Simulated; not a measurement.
# Timings for C5H9NO: r²SCAN, CCSD(T) and more

C5H9NO (SMILES CC=C(C)NC=O) has 16 atoms, and is taken here as neutral and with spin multiplicity 1. A run at the CCSD(T)/def2-SVP level (143 basis functions) finished in 62 s, on 2 threads of an Arm Neoverse V2.

Neighbour distances include: C–O 1.21 Å, C–N 1.36 to 1.41 Å, C–C 1.35 to 1.50 Å, N–H 1.01 Å. Single points, computed with an electronic-structure code. Each one ran with 2 threads of an Arm Neoverse V2.

| Method | Basis | Energy (hartree) | Correlation energy (hartree) | Wall time | Notes |
| --- | --- | --- | --- | --- | --- |
| MP2 | def2-TZVPP (343 functions) | −325.27731 | −1.26877 | 17 s | 7 frozen orbitals |
| CCSD(T) | def2-SVP (143 functions) | −324.77134 | −1.12848 | 62 s | 7 frozen orbitals |

No cost ratio is given, since the runs differ in settings.

Another geometry was used too. Neighbour distances include: C–O 1.20 Å, C–N 1.35 to 1.40 Å, C–C 1.33 to 1.50 Å, N–H 1.01 Å. Single point, run with an electronic-structure code. Settings: def2-SVP (143 functions); no search from other starts. r²SCAN-D4 took 3.6 s on 2 threads of an Arm Neoverse V2. Result: energy −325.49394 hartree, HOMO–LUMO gap 4.67 eV.

The CCSD(T)/def2-SVP run was launched with `dft run input.yaml --threads 2 --pin off --max-ram 5220MiB --events-out events.jsonl --progress --plain --runs-dir runs`.

Times are wall-clock times, each measured once on a shared host, where other jobs can slow it. The times of the program are those of a development build of December 2026. Unless noted, its times include a search for a lower state from other starts. Results belong to these settings; their convergence is not shown here.
